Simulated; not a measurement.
# The cost of calculations on C3H5FN2Si

C3H5FN2Si (SMILES Fc1[nH]ncc1[SiH3]) has 12 atoms, and is taken here as neutral and with spin multiplicity 1. A run at the CCSD(T)/def2-SVP level (127 basis functions) finished in 56 s, on 2 threads of an AMD EPYC (Zen 3). Every run below took under a minute.

Neighbour distances include: Si–C 1.87 Å, C–F 1.32 Å, N–N 1.35 Å, C–N 1.33 to 1.35 Å. Single points, computed with an electronic-structure code. Each one ran with 2 threads of an AMD EPYC (Zen 3).

| Method | Basis | Energy (hartree) | Correlation energy (hartree) | Wall time | Notes |
| --- | --- | --- | --- | --- | --- |
| MP2 | def2-TZVPP (298 functions) | −615.12569 | −1.24297 | 27 s | 11 frozen orbitals |
| CCSD(T) | def2-SVP (127 functions) | −614.47513 | −1.07388 | 56 s | 11 frozen orbitals |

No ratio is drawn from the two times, since the runs differ in settings.

Another geometry was used too. Neighbour distances include: Si–C 1.87 Å, C–F 1.33 Å, N–N 1.34 Å, C–N 1.31 to 1.35 Å. Single point, run with an electronic-structure code. Settings: def2-SVP (127 functions); no search from other starts. r²SCAN-D4 took 4.8 s on 2 threads of an AMD EPYC (Zen 3). Result: energy −615.60351 hartree, HOMO–LUMO gap 5.86 eV.

The CCSD(T)/def2-SVP run was launched with `dft run input.yaml --threads 2 --pin off --max-ram 5220MiB --events-out events.jsonl --progress --plain --runs-dir runs`.

Each time is the wall time of a single run on a host shared with other jobs, which makes it rough. The program was a development build of December 2026, and later builds may differ in speed. Unless noted, its times include a search for a lower state from other starts. The results hold for the settings shown, and need not be converged.
